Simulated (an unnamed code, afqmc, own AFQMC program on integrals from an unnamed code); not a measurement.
# GeSiHF at 15 levels of theory: results, times and hardware

GeSiHF has 4 atoms, and is taken here as neutral and with spin multiplicity 1. A run at the CCSDT(Q)/cc-pVTZ level (121 basis functions) took 18 s in the unnamed code, on one NVIDIA H100 GPU and 2 threads of an AMD EPYC 7R13 (Zen 3).

Neighbour distances: Ge–Si 2.27 Å, Si–F 1.60 Å, Si–H 1.49 Å. The geometry need not be a minimum. Single points, run with the unnamed code.

| Method | Basis | Energy (hartree) | Correlation energy (hartree) | Wall time | Hardware | Notes |
| --- | --- | --- | --- | --- | --- | --- |
| BLYP | cc-pVDZ (64 functions) | −2466.93943 | – | 14 s | 1 thread, Arm Neoverse V1 | unrestricted |
| PBE | cc-pVDZ (64 functions) | −2466.32912 | – | 15 s | 1 thread, Arm Neoverse V1 | unrestricted |
| r²SCAN | cc-pVDZ (64 functions) | −2466.80526 | – | 49 s | 1 thread, Arm Neoverse V1 | unrestricted |
| HF | cc-pVDZ (64 functions) | −2464.27433 | – | 8.5 s | 1 thread, Arm Neoverse V1 | unrestricted |
| B3LYP | cc-pVDZ (64 functions) | −2466.95069 | – | 16 s | 1 thread, Arm Neoverse V1 | unrestricted |
| PBE0 | cc-pVDZ (64 functions) | −2466.40505 | – | 14 s | 1 thread, Arm Neoverse V1 | unrestricted |
| ωB97M-V | cc-pVDZ (64 functions) | −2466.72527 | – | 52 s | 1 thread, Arm Neoverse V1 | unrestricted |
| B2PLYP | cc-pVDZ (64 functions) | −2466.26873 | – | 16 s | 1 thread, Arm Neoverse V1 | 20 frozen orbitals; unrestricted |
| MP2 | cc-pVDZ (64 functions) | −2464.61512 | −0.34080 | 15 s | 1 thread, Arm Neoverse V1 | 15 frozen orbitals; unrestricted |
| RPA@PBE | cc-pVDZ (64 functions) | −2464.79321 | −0.56378 | 22 s | 1 thread, Arm Neoverse V1 | 20 frozen orbitals; unrestricted |
| MRCISD+Q(8,8) | cc-pVDZ (64 functions) | −2464.64452 | – | 72 s | 1 thread, Arm Neoverse V1 | frozen core |
| CCSD(T) | cc-pVDZ (64 functions) | −2464.64732 | −0.38567 | 3.4 s | 1 thread, Arm Neoverse V1 | 20 frozen orbitals |
| CCSD(T) | def2-QZVPP (246 functions) | −2464.93861 | −0.52539 | 10 min | 1 thread, Arm Neoverse V1 | 20 frozen orbitals |
| CCSDT(Q) | cc-pVDZ (64 functions) | −2464.64981 | −0.38814 | 30 s | 1 thread, Arm Neoverse V1 | 20 frozen orbitals |
| CCSDT(Q) | cc-pVTZ (121 functions) | −2464.88440 | −0.49259 | 18 s | 1 × NVIDIA H100 + 2 threads, AMD EPYC 7R13 (Zen 3) | 20 frozen orbitals |

At the same numerical settings on the same kind of machine, CCSD(T)/cc-pVDZ took about 0.05 times as long as MRCISD+Q(8,8)/cc-pVDZ, and CCSDT(Q)/cc-pVDZ about 0.42 times. A ratio under one can come from fewer iterations or a quieter host. No ratio to MRCISD+Q(8,8)/cc-pVDZ is drawn for CCSD(T)/def2-QZVPP or CCSDT(Q)/cc-pVTZ, since the runs differ in hardware or settings. ⟨S²⟩ of the unrestricted determinant reaches 1.02, against 0.00 for a pure spin state. CCSDT(Q)/cc-pVDZ lies 2.49 millihartree below CCSD(T)/cc-pVDZ.

The geometry is the same as above. Single point, run with afqmc (an in-house AFQMC program). Settings: cc-pVDZ (64 functions); unrestricted; 16 correlated electrons; integrals made beforehand. AFQMC/CISD (phaseless, with the CISD trial state; statistical error 0.94 millihartree) result: energy −2464.65035 hartree.

Another geometry was used too. Neighbour distances: Ge–Si 2.33 Å, Si–F 1.59 Å, Si–H 1.42 Å. The geometry need not be a minimum. Single points, computed with the unnamed code. Hardware for each run: 1 thread of an Arm Neoverse V1.

| Method | Basis | Energy (hartree) | Wall time | Notes |
| --- | --- | --- | --- | --- |
| PBE | cc-pVDZ (64 functions) | −2466.32535 | 7.5 s | unrestricted |
| full CI | STO-3G (33 functions) | −2435.96726 | 11 s | 20 frozen orbitals; no search from other starts |

No ratio is drawn from the two times, since the runs differ in settings. ⟨S²⟩ of the unrestricted determinant reaches 0.62, against 0.00 for a pure spin state.

The CCSDT(Q)/cc-pVTZ run was launched with `dft run in.yaml --threads 2 --pin off --events-out ev --progress --plain --max-ram 24576MiB --backend cuda --devices 0, --max-vram 18GiB`.

Times are wall-clock times, each measured once on a shared host, where other jobs can slow it. Other jobs may have used the GPU too. The unnamed code was a development build of December 2026, and later builds may differ in speed. Unless noted, its times include a search for a lower state from other starts. The results hold for the settings shown, and need not be converged.
